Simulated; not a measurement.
# Ca26HF54: results and run times by method

The system is a supercell of composition Ca26HF54 with a charge of −1 per cell. A run at the HSE06 level (81 atoms, 1×1×1 k mesh) finished in 2.1 min, on 8 threads of an Arm Neoverse V2, building on an earlier run. Every run below took under five minutes.

Cell: 81 atoms, edges of 11.692 Å, angles of 60°, 13.95 Å³ per atom. Single points with forces, computed with an electronic-structure code. Settings: a 1×1×1 k mesh; no spin polarisation. Each run used 8 threads of an Arm Neoverse V2.
- PBE (plane waves to 420 eV with PAW (an earlier set); started from an earlier run): 5.2 s; gap 6.86 eV, largest force 0.019 eV/Å
- r²SCAN (plane waves to 500 eV with PAW (an earlier set)): 20 s; gap 7.50 eV, largest force 0.199 eV/Å
- HSE06 (plane waves to 420 eV with PAW (an earlier set); started from an earlier run; also populations and analysis of states): 2.1 min; gap 8.90 eV, largest force 0.425 eV/Å

No ratio to PBE is drawn for r²SCAN or HSE06, since the runs differ in settings. From PBE to HSE06 the gap goes from 6.86 to 8.90 eV.

The HSE06 run was launched with `dft run input.yaml --threads 8 --pin off --max-ram 19783MiB --backend cpu --events-out ev --progress --plain --runs-dir out`.

Each time is the wall time of a single run on a shared host, where other jobs can slow it. The times of the program are those of a development build of December 2026. Gaps lie between the cell's highest filled and lowest empty level on the k mesh. Results belong to these settings; their convergence is not shown here.
